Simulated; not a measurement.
How long does PBE0 take for C12H12NS2?

C12H12NS2 (SMILES CN1C=CC(=CC=Cc2scc[s+]2)C=C1) has 27 atoms, and is taken here with a charge of +1 and with spin multiplicity 3, which need not be its ground state. A run at the PBE0-D4/def2-TZVP level (549 basis functions) took 1.9 min, on 4 threads of an Intel Xeon at 2.7 GHz. Every run below took under five minutes.

Neighbour distances: C–S 1.74 to 1.75 Å, C–N 1.37 to 1.47 Å, C–C 1.36 to 1.43 Å, C–H 1.10 to 1.11 Å. Single points, run with an electronic-structure code. Settings: def2-TZVP (549 functions); unrestricted; no search from other starts. Hardware for each run: 4 threads of an Intel Xeon at 2.7 GHz.

Method   Energy (hartree)  Wall time  Notes
PBE-D4   −1314.59183       36 s       started from an earlier run
PBE0-D4  −1314.68089       1.9 min

No cost ratio is given, since the runs differ in settings.

The PBE0-D4 run was launched with:
    dft run in.yaml --threads 4 --pin off --events-out ev --progress --plain --max-ram 9574MiB

Times are wall-clock times, each measured once on a shared host, where other jobs can slow it. The program was a development build of December 2026, and later builds may differ in speed. The results hold for the settings shown, and need not be converged.
